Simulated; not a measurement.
# What r²SCAN and MP2 cost for SiPNO

SiPNO (SMILES O=[Si][N+]#P) has 4 atoms, and is taken here with a charge of +1 and with spin multiplicity 2. A run at the MP2/def2-TZVPP level (146 basis functions) finished in 1.8 min, on 1 thread of an Intel Xeon at 2.5 GHz (Skylake/Cascade Lake).

Neighbour distances: P–N 1.49 Å, Si–O 1.55 Å, Si–N 1.84 Å. Single points, computed with an electronic-structure code. Settings: unrestricted. Each run used 1 thread of an Intel Xeon at 2.5 GHz (Skylake/Cascade Lake).

| Method | Basis | Energy (hartree) | Correlation energy (hartree) | Wall time | Notes |
| --- | --- | --- | --- | --- | --- |
| PBE0 | def2-TZVPD (163 functions) | −760.15943 | – | 25 s | also forces |
| MP2 | def2-TZVPP (146 functions) | −759.33169 | −0.58105 | 1.8 min | 12 frozen orbitals |
| CCSD(T) | def2-SVP (64 functions) | −758.91005 | −0.55472 | 47 s | 12 frozen orbitals |

No ratio to PBE0/def2-TZVPD is drawn for MP2/def2-TZVPP or CCSD(T)/def2-SVP, since the runs differ in settings. ⟨S²⟩ of the unrestricted determinant reaches 1.13, against 0.75 for a pure spin state. The T1 diagnostic reaches 0.093, so coupled cluster is less dependable here than usual.

Another geometry was used too. Neighbour distances: P–N 1.56 Å, Si–O 1.48 Å, Si–N 1.63 Å. Single point, run with an electronic-structure code. Settings: def2-SVP (64 functions); unrestricted; no search from other starts. r²SCAN-D4 took 52 s on 1 thread of an Intel Xeon at 2.5 GHz (Skylake/Cascade Lake). Result: energy −760.03999 hartree.

The MP2/def2-TZVPP run was launched with `dft run input.yaml --threads 1 --pin off --max-ram 2610MiB --events-out events.jsonl --progress --plain --runs-dir runs`.

Each time is the wall time of a single run on a shared host, where other jobs can slow it. The times of the program are those of a development build of December 2026. Unless noted, its times include a search for a lower state from other starts. Results belong to these settings; their convergence is not shown here.
